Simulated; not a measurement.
How long does CCSD(T) take for C2H3NO?

C2H3NO (SMILES COC#N) has 7 atoms, and is taken here as neutral and with spin multiplicity 1. A run at the CCSD(T)/def2-TZVPP level (166 basis functions) needed 13 s, on 2 threads of an Intel Xeon Platinum 8581C (Emerald Rapids). Every run below took under a minute.

Neighbour distances: C–O 1.28 to 1.44 Å, C–N 1.15 Å, C–H 1.09 Å. Single points, run with an electronic-structure code. Each run used 2 threads of an Intel Xeon Platinum 8581C (Emerald Rapids).

Method     Basis                       Energy (hartree)  Correlation energy (hartree)  HOMO–LUMO gap (eV)  Dipole (D)  Wall time  Notes
BLYP-D4    def2-TZVPP (166 functions)  −207.98644        –                             6.52                –           0.75 s
revPBE-D4  def2-TZVPP (166 functions)  −207.98209        –                             6.63                –           0.65 s
B97M-V     def2-TZVPP (166 functions)  −207.99461        –                             7.26                –           2.5 s
r²SCAN-D4  def2-TZVPP (166 functions)  −207.91211        –                             7.33                4.63        1.4 s      also forces
HSE06-D4   def2-TZVPP (166 functions)  −207.77902        –                             8.27                –           1.0 s
PBE0-D4    def2-TZVPP (166 functions)  −207.78957        –                             9.06                –           0.90 s
ωB97X-V    def2-TZVPP (166 functions)  −207.95865        –                             13.52               –           2.3 s
B2PLYP     def2-TZVPP (166 functions)  −207.87314        –                             –                   –           1.6 s      4 frozen orbitals
MP2        def2-QZVPP (318 functions)  −207.63974        −0.79325                      –                   –           6.0 s      4 frozen orbitals
RPA@PBE    def2-TZVPP (166 functions)  −207.95291        −1.15915                      –                   –           1.8 s      4 frozen orbitals
CCSD(T)    def2-TZVPP (166 functions)  −207.62571        −0.78827                      –                   –           13 s       4 frozen orbitals

At the same numerical settings on the same kind of machine, B2PLYP/def2-TZVPP took about 0.65 times as long as B97M-V/def2-TZVPP, RPA@PBE/def2-TZVPP about 0.71 times and CCSD(T)/def2-TZVPP about 5.3 times. A ratio under one can come from fewer iterations or a quieter host. No ratio to B97M-V/def2-TZVPP is drawn for PBE0-D4/def2-TZVPP or MP2/def2-QZVPP, because of different settings or a very short run.

The CCSD(T)/def2-TZVPP run was launched with:
    dft run in.yaml --threads 2 --pin off --events-out ev --progress --plain --max-ram 4352MiB

Times are wall-clock times, each measured once on a host shared with other jobs, which makes it rough. The program was a development build of December 2026, and later builds may differ in speed. Unless noted, its times include a search for a lower state from other starts. Results belong to these settings; their convergence is not shown here.
